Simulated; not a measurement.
# Timings for Al2NH3F: HF and r²SCAN

Al2NH3F (SMILES [F][AlH-]1[NH2+][Al+]1) has 7 atoms, and is taken here with a charge of +1 and with spin multiplicity 1. A run at the r²SCAN-D4/def2-SVP level (79 basis functions) needed 3.9 s, on 1 thread of an AMD EPYC (Zen 3). Every run below took under ten seconds.

Neighbour distances include: Al–Al 2.67 Å, Al–F 1.63 Å, Al–N 1.88 to 2.02 Å, Al–H 1.50 Å. Single points, computed with an electronic-structure code. Each one ran with 1 thread of an AMD EPYC (Zen 3).

| Method | Basis | Energy (hartree) | HOMO–LUMO gap (eV) | Wall time | Notes |
| --- | --- | --- | --- | --- | --- |
| r²SCAN-D4 | def2-SVP (79 functions) | −640.68403 | 2.87 | 3.9 s | no search from other starts |
| HF | STO-3G (31 functions) | −631.51074 | – | 0.49 s |  |

No cost ratio is given, since the runs differ in settings.

The r²SCAN-D4/def2-SVP run was launched with `dft run input.yaml --threads 1 --pin off --max-ram 2610MiB --events-out events.jsonl --progress --plain --runs-dir runs`.

Each time is the wall time of a single run on a shared host, where other jobs can slow it. The program was a development build of December 2026, and later builds may differ in speed. Unless noted, its times include a search for a lower state from other starts. Results belong to these settings; their convergence is not shown here.
